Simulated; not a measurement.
# Timings for Ga2H3OCl: r²SCAN and PBE0

Ga2H3OCl has 7 atoms, and is taken here as neutral and with spin multiplicity 3, which need not be its ground state. A run at the PBE0/def2-TZVPD level (221 basis functions) finished in 15 s, on 2 threads of an Intel Xeon 6975P-C (Granite Rapids).

Neighbour distances: Ga–Cl 2.34 to 2.57 Å, Ga–O 1.95 to 2.01 Å, Ga–H 1.56 Å, O–H 0.96 Å. Single point, computed with an electronic-structure code. Settings: def2-TZVPD (221 functions); unrestricted. PBE0 took 15 s on 2 threads of an Intel Xeon 6975P-C (Granite Rapids). Result: energy −4386.23958 hartree.

Another geometry was used too. Neighbour distances: Ga–Cl 2.21 to 2.54 Å, Ga–O 1.96 to 2.16 Å, Ga–H 1.55 Å, O–H 0.96 Å. Single point, run with an electronic-structure code. Settings: def2-SVP (111 functions); unrestricted; no search from other starts. r²SCAN-D4 took 1.9 s on 2 threads of an Intel Xeon 6975P-C (Granite Rapids). Result: energy −4386.15064 hartree.

The PBE0/def2-TZVPD run was launched with `dft run input.yaml --threads 2 --pin off --max-ram 4350MiB --events-out events.jsonl --progress --plain --runs-dir runs`.

Each time is the wall time of a single run on a host shared with other jobs, which makes it rough. The times of the program are those of a development build of December 2026. Unless noted, its times include a search for a lower state from other starts. The results hold for the settings shown, and need not be converged.
